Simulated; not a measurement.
What LDA and CCSD(T) cost for C4H9Cl2InN2

C4H9Cl2InN2 has 18 atoms, and is taken here as neutral and with spin multiplicity 1. A run at the CCSD(T)/def2-TZVPP level (446 basis functions) took 47 s, on one NVIDIA H100 GPU and 4 threads of an AMD EPYC 7R13 (Zen 3). Every run below took under a minute.

Neighbour distances include: In–Cl 2.32 Å, In–N 2.16 to 2.17 Å, In–C 2.58 Å, C–N 1.32 to 1.44 Å. Single points, run with an electronic-structure code. Settings: core potential. Each one ran with one NVIDIA H100 GPU and 4 threads of an AMD EPYC 7R13 (Zen 3).

Method     Basis                       Energy (hartree)  Correlation energy (hartree)  HOMO–LUMO gap (eV)  Dipole (D)  Wall time  Notes
LDA        def2-TZVPP (446 functions)  −1372.50811       –                             3.38                –           3.4 s
revPBE-D4  def2-TZVPP (446 functions)  −1377.99736       –                             3.59                –           3.0 s
B97M-V     def2-TZVPP (446 functions)  −1377.90832       –                             4.03                –           4.3 s
r²SCAN-D4  def2-TZVPP (446 functions)  −1378.01567       –                             4.00                6.52        5.0 s      also forces
HSE06-D4   def2-TZVPP (446 functions)  −1377.51660       –                             4.89                –           4.2 s
PBE0-D4    def2-TZVPP (446 functions)  −1377.54923       –                             5.65                –           3.4 s
ωB97X-V    def2-TZVPP (446 functions)  −1377.92191       –                             10.05               –           4.4 s
PBE-QIDH   def2-TZVPP (446 functions)  −1377.12892       –                             –                   –           4.4 s      20 frozen orbitals
MP2        def2-QZVPP (834 functions)  −1376.17560       −2.04411                      –                   –           8.5 s      20 frozen orbitals
RPA@PBE    def2-TZVPP (446 functions)  −1376.74150       −2.76412                      –                   –           5.5 s      20 frozen orbitals
CCSD(T)    def2-TZVPP (446 functions)  −1375.97488       −1.88250                      –                   –           47 s       20 frozen orbitals

No ratio to LDA/def2-TZVPP is drawn for the higher levels, because of different settings or a GPU on a shared host.

The CCSD(T)/def2-TZVPP run was launched with:
    dft run in.yaml --threads 4 --pin off --events-out ev --progress --plain --max-ram 46080MiB --backend cuda --devices 0, --max-vram 37GiB

Times are wall-clock times, each measured once on a shared host, where other jobs can slow it. Other jobs may have used the GPU too. The times of the program are those of a development build of December 2026. Unless noted, its times include a search for a lower state from other starts. The results hold for the settings shown, and need not be converged.
